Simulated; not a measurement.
# Timings for InSi31C32: PBEsol and HSE06

The system is a supercell of composition InSi31C32 with a charge of −2 per cell. A run at the HSE06 level (64 atoms, 1×1×1 shifted k mesh) needed 4.6 min, on 7 threads of an Arm Neoverse V2. Every run below took under five minutes.

Cell: 64 atoms, edges of 8.714 Å, angles of 90°, 10.34 Å³ per atom. Single point with forces, populations and analysis of states, run with an electronic-structure code. Settings: plane waves to 420 eV with PAW; a 1×1×1 shifted k mesh; spin-polarised; symmetry off. HSE06 took 4.6 min on 7 threads of an Arm Neoverse V2. Result: largest force 0.095 eV/Å.

At one k point in this cell, the results of HSE06 may be off.

Starting cell: 64 atoms, edges of 8.714 Å, angles of 90°, 10.34 Å³ per atom. Its atoms' positions may differ from those above. Relaxation of the atoms, run with an electronic-structure code. Further output: populations. Settings: plane waves to 420 eV with PAW; a 1×1×1 shifted k mesh; spin-polarised; symmetry off. PBEsol took 40 s on 7 threads of an Arm Neoverse V2. Result: gap 0.10 eV, net moment 1.00 μB.

The HSE06 run was launched with `dft run in.yaml --threads 7 --pin off --max-ram 13300MiB --runs-dir r --events-out ev --progress --plain`.

Each time is the wall time of a single run on a host shared with other jobs, which makes it rough. The program was a development build of December 2026, and later builds may differ in speed. With spin, its times can include a search for a lower state. Gaps lie between the cell's highest filled and lowest empty level on the k mesh. The 1×1×1 mesh is coarse, and a denser one would cost more. The results hold for the settings shown, and need not be converged.
